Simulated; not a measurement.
# C4H9Br at 8 levels of theory: results, times and hardware

C4H9Br has 14 atoms, and is taken here with a charge of +1 and with spin multiplicity 2. A run at the CCSD(T)/def2-TZVPP level (298 basis functions) needed 60 s, on one NVIDIA H100 GPU and 2 threads of an AMD EPYC 7R13 (Zen 3). Every run below took under five minutes.

Neighbour distances: C–Br 1.99 Å, C–C 1.51 Å, C–H 1.09 to 1.10 Å. Single points, computed with an electronic-structure code. Settings: unrestricted. Each one ran with one NVIDIA H100 GPU and 2 threads of an AMD EPYC 7R13 (Zen 3).

| Method | Basis | Energy (hartree) | Correlation energy (hartree) | Wall time | Notes |
| --- | --- | --- | --- | --- | --- |
| PBE-D4 | def2-TZVPP (298 functions) | −2731.10645 | – | 20 s |  |
| r²SCAN-D4 | def2-TZVPP (298 functions) | −2731.59562 | – | 43 s |  |
| B3LYP-D4 | def2-TZVPP (298 functions) | −2731.75844 | – | 50 s |  |
| PBE0-D4 | def2-TZVPP (298 functions) | −2731.22049 | – | 34 s |  |
| ωB97M-V | def2-TZVPP (298 functions) | −2731.46551 | – | 60 s |  |
| B2PLYP | def2-TZVPP (298 functions) | −2731.16604 | – | 31 s | 13 frozen orbitals |
| MP2 | def2-QZVPP (587 functions) | −2730.22749 | −1.30391 | 84 s | 13 frozen orbitals |
| CCSD(T) | def2-TZVPP (298 functions) | −2729.90539 | −1.03888 | 60 s | 13 frozen orbitals |

No ratio to PBE-D4/def2-TZVPP is drawn for the higher levels, because of different settings or searches for a lower state.

The CCSD(T)/def2-TZVPP run was launched with `dft run in.yaml --threads 2 --pin off --events-out ev --progress --plain --max-ram 32768MiB --backend cuda --devices 0, --max-vram 18GiB`.

Times are wall-clock times, each measured once on a shared host, where other jobs can slow it. Other jobs may have used the GPU too. The times of the program are those of a development build of December 2026. Unless noted, its times include a search for a lower state from other starts. The results hold for the settings shown, and need not be converged.
